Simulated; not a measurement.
# Rb2PdCl4: results and run times by method

The system is a crystal of composition Rb2PdCl4. A relaxation of cell and atoms at the r²SCAN+rVV10 level (7 atoms, 6×6×4 k mesh) took 7.3 min, on 4 threads of an Intel Xeon at 2.5 GHz (Skylake/Cascade Lake). Every run below took under ten minutes.

Starting cell: 7 atoms, space group C2/m, edges of 6.988, 6.988 and 7.736 Å, angles of 115.7°, 115.7° and 34.6°, 27.29 Å³ per atom. Relaxation of cell and atoms, computed with an electronic-structure code. Settings: plane waves to 500 eV with PAW; a 6×6×4 k mesh; no spin polarisation. r²SCAN+rVV10 took 7.3 min on 4 threads of an Intel Xeon at 2.5 GHz (Skylake/Cascade Lake). Result: relaxed volume 27.12 Å³/atom, no gap.

Starting cell: 7 atoms, space group P1, edges of 6.879, 7.001 and 7.680 Å, angles of 116.6°, 116.5° and 34.9°, 26.74 Å³ per atom. Relaxation of cell and atoms, computed with an electronic-structure code. Settings: plane waves to 420 eV with PAW; a 4×4×4 k mesh; no spin polarisation. PBEsol took 6.8 min on 4 threads of an Intel Xeon at 2.5 GHz (Skylake/Cascade Lake). Result: relaxed volume 30.93 Å³/atom, gap 1.73 eV.

The r²SCAN+rVV10 run was launched with `dft run input.yaml --threads 4 --pin off --max-ram 4608MiB --backend cpu --events-out ev --progress --plain --runs-dir out`.

Each time is the wall time of a single run on a shared host, where other jobs can slow it. The program was a development build of December 2026, and later builds may differ in speed. Gaps are read on the k mesh, which can miss the band edges. Results belong to these settings; their convergence is not shown here.
